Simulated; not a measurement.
Timings for C2H6FInO2: BLYP, CCSD(T) and more

C2H6FInO2 (SMILES C[O][In]([F])[O]C) has 12 atoms, and is taken here as neutral and with spin multiplicity 1. A run at the CCSD(T)/def2-SVP level (126 basis functions) needed 26 s, on 4 threads of an Arm Neoverse V2. Every run below took under a minute.

Neighbour distances: In–F 1.94 Å, In–O 1.96 to 1.97 Å, C–O 1.41 Å, C–H 1.09 to 1.10 Å. Single points, computed with an electronic-structure code. Settings: core potential. Each one ran with 4 threads of an Arm Neoverse V2.

Method     Basis                       Energy (hartree)  Correlation energy (hartree)  HOMO–LUMO gap (eV)  Dipole (D)  Wall time  Notes
BLYP-D4    def2-TZVPP (289 functions)  −520.32098        –                             3.18                –           3.3 s
revPBE-D4  def2-TZVPP (289 functions)  −520.38164        –                             3.31                –           3.1 s
B97M-V     def2-TZVPP (289 functions)  −520.33542        –                             3.72                –           16 s
r²SCAN-D4  def2-TZVPP (289 functions)  −520.32578        –                             3.75                2.24        7.0 s      also forces
HSE06-D4   def2-TZVPP (289 functions)  −520.04755        –                             4.93                –           5.5 s
PBE0-D4    def2-TZVPP (289 functions)  −520.06470        –                             5.71                –           5.0 s
ωB97X-V    def2-TZVPP (289 functions)  −520.28780        –                             10.30               –           12 s
PBE-QIDH   def2-TZVPP (289 functions)  −519.81266        –                             –                   –           11 s       9 frozen orbitals
MP2        def2-TZVPP (289 functions)  −519.12639        −1.36017                      –                   –           6.5 s      9 frozen orbitals
RPA@PBE    def2-TZVPP (289 functions)  −519.75781        −2.08788                      –                   –           13 s       9 frozen orbitals
CCSD(T)    def2-SVP (126 functions)    −518.34520        −0.99539                      –                   –           26 s       9 frozen orbitals

With matching settings and hardware, PBE-QIDH/def2-TZVPP took about 3.2 times as long as BLYP-D4/def2-TZVPP, MP2/def2-TZVPP about 2.0 times and RPA@PBE/def2-TZVPP about 4.0 times. No ratio to BLYP-D4/def2-TZVPP is drawn for r²SCAN-D4/def2-TZVPP or CCSD(T)/def2-SVP, since the runs differ in settings.

The CCSD(T)/def2-SVP run was launched with:
    dft run in.yaml --threads 4 --pin off --events-out ev --progress --plain --max-ram 11315MiB

Each time is the wall time of a single run on a host shared with other jobs, which makes it rough. The program was a development build of December 2026, and later builds may differ in speed. Unless noted, its times include a search for a lower state from other starts. Results belong to these settings; their convergence is not shown here.
